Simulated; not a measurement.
# GeSiH4F at 6 levels of theory: results, times and hardware

GeSiH4F has 7 atoms, and is taken here with a charge of +1 and with spin multiplicity 1. A run at the CCSD(T)/def2-TZVPP level (177 basis functions) finished in 88 s, on 2 threads of an Arm Neoverse N1. Every run below took under five minutes.

Neighbour distances: Ge–Si 2.44 Å, Si–F 2.08 Å, Ge–H 1.53 Å, F–H 0.94 Å. Single points, run with an electronic-structure code. Settings: def2-TZVPP (177 functions). Each one ran with 2 threads of an Arm Neoverse N1.
- PBE-D4: 3.1 s; energy −2467.88781 hartree
- r²SCAN-D4: 6.5 s; energy −2468.36091 hartree
- B3LYP-D4: 4.6 s; energy −2468.52594 hartree
- PBE0-D4: 4.7 s; energy −2467.96616 hartree, HOMO–LUMO gap 3.33 eV
- ωB97M-V: 16 s; energy −2468.27859 hartree
- CCSD(T) (15 frozen orbitals): 88 s; energy −2466.45247 hartree, correlation energy −0.65817 hartree

At the same numerical settings on the same kind of machine, r²SCAN-D4 took about 2.1 times as long as PBE-D4, ωB97M-V about 5.1 times and CCSD(T) about 29 times.

The CCSD(T) run was launched with `dft run in.yaml --threads 2 --pin off --events-out ev --progress --plain --max-ram 4352MiB`.

Each time is the wall time of a single run on a shared host, where other jobs can slow it. The program was a development build of December 2026, and later builds may differ in speed. Unless noted, its times include a search for a lower state from other starts. Results belong to these settings; their convergence is not shown here.
